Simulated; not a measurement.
# Timings for BGeSiH7O: r²SCAN, CCSD(T) and more

BGeSiH7O (SMILES B[SiH](O)[GeH3]) has 11 atoms, and is taken here as neutral and with spin multiplicity 1. A run at the CCSD(T)/def2-SVP level (113 basis functions) finished in 7.8 s, on 2 threads of an Intel Xeon 6975P-C (Granite Rapids).

Neighbour distances include: Ge–Si 2.42 Å, Si–O 1.68 Å, B–Si 1.99 Å, Ge–H 1.54 to 1.55 Å. Single points, run with an electronic-structure code. Each run used 2 threads of an Intel Xeon 6975P-C (Granite Rapids).

| Method | Basis | Energy (hartree) | Correlation energy (hartree) | Wall time | Notes |
| --- | --- | --- | --- | --- | --- |
| MP2 | def2-TZVPP (250 functions) | −2468.71133 | −0.72798 | 4.5 s | 16 frozen orbitals |
| CCSD(T) | def2-SVP (113 functions) | −2468.15298 | −0.66752 | 7.8 s | 16 frozen orbitals |

No ratio is drawn from the two times, since the runs differ in settings.

Another geometry was used too. Neighbour distances include: Ge–Si 2.38 Å, Si–O 1.64 Å, B–Si 1.94 Å, Ge–H 1.50 to 1.51 Å. Single point, run with an electronic-structure code. Settings: def2-SVP (113 functions); no search from other starts. r²SCAN-D4 took 1.3 s on 2 threads of an Intel Xeon 6975P-C (Granite Rapids). Result: energy −2470.23886 hartree, HOMO–LUMO gap 3.50 eV.

The CCSD(T)/def2-SVP run was launched with `dft run input.yaml --threads 2 --pin off --max-ram 5220MiB --events-out events.jsonl --progress --plain --runs-dir runs`.

Each time is the wall time of a single run on a shared host, where other jobs can slow it. The times of the program are those of a development build of December 2026. Unless noted, its times include a search for a lower state from other starts. The results hold for the settings shown, and need not be converged.
